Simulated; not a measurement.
# C4H8AlB: results and run times by method

C4H8AlB has 14 atoms, and is taken here as neutral and with spin multiplicity 1. A run at the CCSD(T)/def2-SVP level (128 basis functions) took 9.0 s, on 2 threads of an Intel Xeon 6975P-C (Granite Rapids).

Neighbour distances include: Al–C 1.95 to 2.28 Å, C–C 1.26 to 1.39 Å, B–C 1.52 Å, Al–H 1.58 Å. Single points, computed with an electronic-structure code. Each one ran with 2 threads of an Intel Xeon 6975P-C (Granite Rapids).
- MP2 (def2-TZVPP, 309 functions; 10 frozen orbitals): 7.8 s; energy −423.57815 hartree, correlation energy −0.84059 hartree
- CCSD(T) (def2-SVP, 128 functions; 10 frozen orbitals): 9.0 s; energy −423.23293 hartree, correlation energy −0.78125 hartree

No ratio is drawn from the two times, since the runs differ in settings.

The CCSD(T)/def2-SVP run was launched with `dft run input.yaml --threads 2 --pin off --max-ram 5220MiB --events-out events.jsonl --progress --plain --runs-dir runs`.

Each time is the wall time of a single run on a shared host, where other jobs can slow it. The program was a development build of December 2026, and later builds may differ in speed. Unless noted, its times include a search for a lower state from other starts. Results belong to these settings; their convergence is not shown here.
